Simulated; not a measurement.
# What PBE and CCSD(T) cost for C5H13Al

C5H13Al has 19 atoms, and is taken here as neutral and with spin multiplicity 1. A run at the CCSD(T)/def2-TZVPP level (379 basis functions) took 8.5 s, on one NVIDIA H100 GPU and 4 threads of an AMD EPYC 7R13 (Zen 3). Every run below took under ten seconds.

Neighbour distances: Al–C 1.96 to 1.97 Å, C–C 1.52 to 1.53 Å, C–H 1.09 to 1.10 Å. The geometry need not be a minimum. Single points, computed with an electronic-structure code.

| Method | Basis | Energy (hartree) | Correlation energy (hartree) | HOMO–LUMO gap (eV) | Wall time | Hardware | Notes |
| --- | --- | --- | --- | --- | --- | --- | --- |
| BLYP-D4 | def2-TZVPP (379 functions) | −440.78711 | – | – | 2.8 s | 1 × NVIDIA H100 + 4 threads, AMD EPYC 7R13 (Zen 3) |  |
| PBE-D4 | def2-TZVPP (379 functions) | −440.46664 | – | – | 2.6 s | 1 × NVIDIA H100 + 4 threads, AMD EPYC 7R13 (Zen 3) |  |
| B97M-V | def2-TZVPP (379 functions) | −440.83611 | – | – | 4.7 s | 1 × NVIDIA H100 + 4 threads, AMD EPYC 7R13 (Zen 3) |  |
| r²SCAN-D4 | def2-TZVPP (379 functions) | −440.73361 | – | – | 2.9 s | 1 × NVIDIA H100 + 4 threads, AMD EPYC 7R13 (Zen 3) |  |
| HF | STO-3G (47 functions) | −433.68511 | – | – | 0.46 s | 4 threads, AMD EPYC 7R13 (Zen 3) |  |
| B3LYP-D4 | def2-TZVPP (379 functions) | −440.94598 | – | – | 3.6 s | 1 × NVIDIA H100 + 4 threads, AMD EPYC 7R13 (Zen 3) |  |
| PBE0-D4 | def2-TZVPP (379 functions) | −440.53119 | – | 6.72 | 2.4 s | 1 × NVIDIA H100 + 4 threads, AMD EPYC 7R13 (Zen 3) |  |
| ωB97M-V | def2-TZVPP (379 functions) | −440.74177 | – | – | 3.6 s | 1 × NVIDIA H100 + 4 threads, AMD EPYC 7R13 (Zen 3) |  |
| B2PLYP | def2-TZVPP (379 functions) | −440.56988 | – | – | 4.7 s | 1 × NVIDIA H100 + 4 threads, AMD EPYC 7R13 (Zen 3) | 10 frozen orbitals |
| MP2 | def2-QZVPP (745 functions) | −439.97052 | −1.03433 | – | 5.0 s | 1 × NVIDIA H100 + 4 threads, AMD EPYC 7R13 (Zen 3) | 10 frozen orbitals |
| RPA@PBE | def2-TZVPP (379 functions) | −440.53920 | −1.67695 | – | 5.5 s | 1 × NVIDIA H100 + 4 threads, AMD EPYC 7R13 (Zen 3) | 10 frozen orbitals |
| CCSD(T) | def2-TZVPP (379 functions) | −440.00434 | −1.08477 | – | 8.5 s | 1 × NVIDIA H100 + 4 threads, AMD EPYC 7R13 (Zen 3) | 10 frozen orbitals |

No ratio to PBE-D4/def2-TZVPP is drawn for the higher levels, because of different settings or a GPU on a shared host.

The CCSD(T)/def2-TZVPP run was launched with `dft run in.yaml --threads 4 --pin off --events-out ev --progress --plain --max-ram 46080MiB --backend cuda --devices 0, --max-vram 37GiB`.

Times are wall-clock times, each measured once on a host shared with other jobs, which makes it rough. Other jobs may have used the GPU too. The program was a development build of December 2026, and later builds may differ in speed. Unless noted, its times include a search for a lower state from other starts. Results belong to these settings; their convergence is not shown here.
